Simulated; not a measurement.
# CH2AlClF: results and run times by method

CH2AlClF has 6 atoms, and is taken here with a charge of +1 and with spin multiplicity 1. A run at the CCSD(T)/def2-TZVPP level (174 basis functions) took 27 s, on 2 threads of an Intel Xeon Platinum 8488C (Sapphire Rapids).

Neighbour distances include: C–Cl 1.59 Å, Al–F 1.94 Å, Al–C 1.87 Å, Al–H 1.55 Å. Single points, run with an electronic-structure code. Settings: def2-TZVPP (174 functions). Each one ran with 2 threads of an Intel Xeon Platinum 8488C (Sapphire Rapids).

| Method | Energy (hartree) | Correlation energy (hartree) | HOMO–LUMO gap (eV) | Wall time | Notes |
| --- | --- | --- | --- | --- | --- |
| PBE-D4 | −840.99590 | – | – | 1.8 s |  |
| r²SCAN-D4 | −841.33537 | – | – | 2.7 s |  |
| B3LYP-D4 | −841.50408 | – | – | 2.7 s |  |
| PBE0-D4 | −841.04915 | – | 2.15 | 2.5 s |  |
| ωB97M-V | −841.38022 | – | – | 13 s |  |
| CCSD(T) | −840.30178 | −0.71450 | – | 27 s | 12 frozen orbitals |

On like hardware and at like settings, r²SCAN-D4 took about 1.5 times as long as PBE-D4, ωB97M-V about 6.9 times and CCSD(T) about 15 times.

The CCSD(T) run was launched with `dft run in.yaml --threads 2 --pin off --events-out ev --progress --plain --max-ram 4352MiB`.

Times are wall-clock times, each measured once on a host shared with other jobs, which makes it rough. The times of the program are those of a development build of December 2026. Unless noted, its times include a search for a lower state from other starts. The results hold for the settings shown, and need not be converged.
